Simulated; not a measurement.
# Timings for C4H5Cl3Si: r²SCAN, CCSD(T) and more

C4H5Cl3Si (SMILES C#CCC(Cl)(Cl)[SiH2]Cl) has 13 atoms, and is taken here as neutral and with spin multiplicity 1. A run at the CCSD(T)/def2-SVP level (153 basis functions) needed 31 s, on 4 threads of an Arm Neoverse V1. Every run below took under a minute.

Neighbour distances include: Si–Cl 2.08 Å, C–Cl 1.81 to 1.82 Å, Si–C 1.92 Å, C–C 1.21 to 1.54 Å. Single points, computed with an electronic-structure code. Hardware for each run: 4 threads of an Arm Neoverse V1.
- MP2 (def2-TZVPP, 362 functions; 24 frozen orbitals): 13 s; energy −1823.22572 hartree, correlation energy −1.32972 hartree
- CCSD(T) (def2-SVP, 153 functions; 24 frozen orbitals): 31 s; energy −1822.28254 hartree, correlation energy −1.13616 hartree

No ratio is drawn from the two times, since the runs differ in settings.

Another geometry was used too. Neighbour distances include: Si–Cl 2.00 Å, C–Cl 1.79 Å, Si–C 1.93 Å, C–C 1.20 to 1.52 Å. Single point, computed with an electronic-structure code. Settings: def2-SVP (153 functions); no search from other starts. r²SCAN-D4 took 2.5 s on 4 threads of an Arm Neoverse V1. Result: energy −1824.65675 hartree.

The CCSD(T)/def2-SVP run was launched with `dft run input.yaml --threads 4 --pin off --max-ram 7830MiB --events-out events.jsonl --progress --plain --runs-dir runs`.

Times are wall-clock times, each measured once on a shared host, where other jobs can slow it. The times of the program are those of a development build of December 2026. Unless noted, its times include a search for a lower state from other starts. Results belong to these settings; their convergence is not shown here.
